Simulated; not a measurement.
What PBE and CCSD(T) cost for C2H2FSi

C2H2FSi has 6 atoms, and is taken here with a charge of −1 and with spin multiplicity 1. A run at the CCSD(T)/def2-TZVPPD level (196 basis functions) finished in 44 s, on 2 threads of an Intel Xeon Platinum 8259CL (Cascade Lake). Every run below took under a minute.

Neighbour distances: Si–C 1.74 to 1.91 Å, C–F 1.48 Å, C–C 1.44 Å, C–H 1.09 Å. Single points, run with an electronic-structure code. Settings: def2-TZVPPD (196 functions). Hardware for each run: 2 threads of an Intel Xeon Platinum 8259CL (Cascade Lake).

Method     Energy (hartree)  Correlation energy (hartree)  HOMO–LUMO gap (eV)  Wall time  Notes
PBE-D4     −466.44811        –                             –                   1.9 s
r²SCAN-D4  −466.66435        –                             –                   3.9 s
B3LYP-D4   −466.80816        –                             –                   3.3 s
PBE0-D4    −466.46976        –                             4.90                2.9 s
ωB97M-V    −466.70422        –                             –                   8.5 s
CCSD(T)    −466.00961        −0.75849                      –                   44 s       8 frozen orbitals

With matching settings and hardware, r²SCAN-D4 took about 2.0 times as long as PBE-D4, ωB97M-V about 4.5 times and CCSD(T) about 23 times.

The CCSD(T) run was launched with:
    dft run in.yaml --threads 2 --pin off --events-out ev --progress --plain --max-ram 4352MiB

Each time is the wall time of a single run on a host shared with other jobs, which makes it rough. The program was a development build of December 2026, and later builds may differ in speed. Unless noted, its times include a search for a lower state from other starts. The results hold for the settings shown, and need not be converged.
